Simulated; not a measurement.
Timings for Sr3CaTi4O12: r²SCAN and HSE06

The system is a periodic cell of composition Sr3CaTi4O12. A run at the HSE06 level (40 atoms, 1×1×1 k mesh) needed 31 s, on one NVIDIA H100 GPU and 2 threads of an AMD EPYC 7R13 (Zen 3).

Cell: 40 atoms, edges of 7.757 Å, angles of 90°, 11.67 Å³ per atom. Single points with forces, populations and analysis of states, computed with an electronic-structure code. Settings: a 1×1×1 k mesh; no spin polarisation.

Method  Basis        Gap (eV)  Largest force (eV/Å)  Wall time  Hardware
r²SCAN  PAW, 500 eV  2.56      2.249                 21 s       2 threads, AMD EPYC 7R13 (Zen 3)
HSE06   PAW, 420 eV  3.67      2.210                 31 s       1 × NVIDIA H100 + 2 threads, AMD EPYC 7R13 (Zen 3)

No ratio is drawn from the two times, since the runs differ in hardware and settings. The forces show that the atoms are well away from equilibrium.

The HSE06 run was launched with:
    dft run in.yaml --threads 2 --pin off --max-ram 30400MiB --runs-dir r --events-out ev --progress --plain --backend cuda --devices 0, --max-vram 18GiB

Times are wall-clock times, each measured once on a shared host, where other jobs can slow it. Other jobs may have used the GPU too. The program was a development build of December 2026, and later builds may differ in speed. Gaps are read on the k mesh, which can miss the band edges. The 1×1×1 mesh is coarse, and a denser one would cost more. The results hold for the settings shown, and need not be converged.
